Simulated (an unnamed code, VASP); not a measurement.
# TlO3 at 2 levels of theory: results, times and hardware

The system is a crystal of composition TlO3. A relaxation of cell and atoms at the r²SCAN level (8 atoms, 12×12×4 k mesh) needed 73 s in the unnamed code, on 1 thread of an AMD EPYC 7R43 (Zen 3).

Starting cell: 8 atoms, space group P6_3/mmc, edges of 3.617, 3.617 and 9.227 Å, angles of 90°, 90° and 120°, 13.06 Å³ per atom. Relaxation of cell and atoms, computed with the unnamed code. Settings: plane waves to 500 eV with PAW; a 12×12×4 k mesh; no spin polarisation. r²SCAN took 73 s on 1 thread of an AMD EPYC 7R43 (Zen 3). Result: relaxed volume 13.08 Å³/atom, no gap.

Starting cell: 8 atoms, space group P6_3/mmc, edges of 5.325, 5.325 and 4.274 Å, angles of 90°, 90° and 120°, 13.12 Å³ per atom. Relaxation of cell and atoms, run with VASP 6.6.1. Settings: plane waves to 600 eV with PAW (O, Tl_d); a 6×6×4 k mesh; no spin polarisation; PBE, with 1 MPI rank on an Intel Xeon 6975P-C (Granite Rapids). Result: relaxed volume 11.67 Å³/atom, no gap.

A busy host probably lengthened the run of PBE.

The r²SCAN run was launched with `dft run input.yaml --threads 1 --pin off --max-ram 2560MiB --backend cpu --events-out ev --progress --plain --runs-dir out`.

Each time is the wall time of a single run on a shared host, where other jobs can slow it. The times of the unnamed code are those of a development build of December 2026. Results belong to these settings; their convergence is not shown here.
